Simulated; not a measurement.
# How long does r²SCAN take for C2H10AlGeN?

C2H10AlGeN (SMILES [CH3][AlH][CH](N)[GeH3]) has 15 atoms, and is taken here as neutral and with spin multiplicity 1. A run at the r²SCAN-D4/def2-SVP level (142 basis functions) needed 3.6 s, on 2 threads of an Arm Neoverse V1.

Neighbour distances include: Ge–C 1.99 Å, Al–C 1.99 to 2.01 Å, C–N 1.49 Å, Ge–H 1.50 to 1.51 Å. Single points, run with an electronic-structure code. Hardware for each run: 2 threads of an Arm Neoverse V1.

| Method | Basis | Energy (hartree) | HOMO–LUMO gap (eV) | Wall time | Notes |
| --- | --- | --- | --- | --- | --- |
| r²SCAN-D4 | def2-SVP (142 functions) | −2455.82364 | 3.06 | 3.6 s | no search from other starts |
| HF | STO-3G (52 functions) | −2425.15643 | – | 0.34 s |  |

No cost ratio is given, since the runs differ in settings.

The r²SCAN-D4/def2-SVP run was launched with `dft run input.yaml --threads 2 --pin off --max-ram 5220MiB --events-out events.jsonl --progress --plain --runs-dir runs`.

Times are wall-clock times, each measured once on a shared host, where other jobs can slow it. The times of the program are those of a development build of December 2026. Unless noted, its times include a search for a lower state from other starts. Results belong to these settings; their convergence is not shown here.
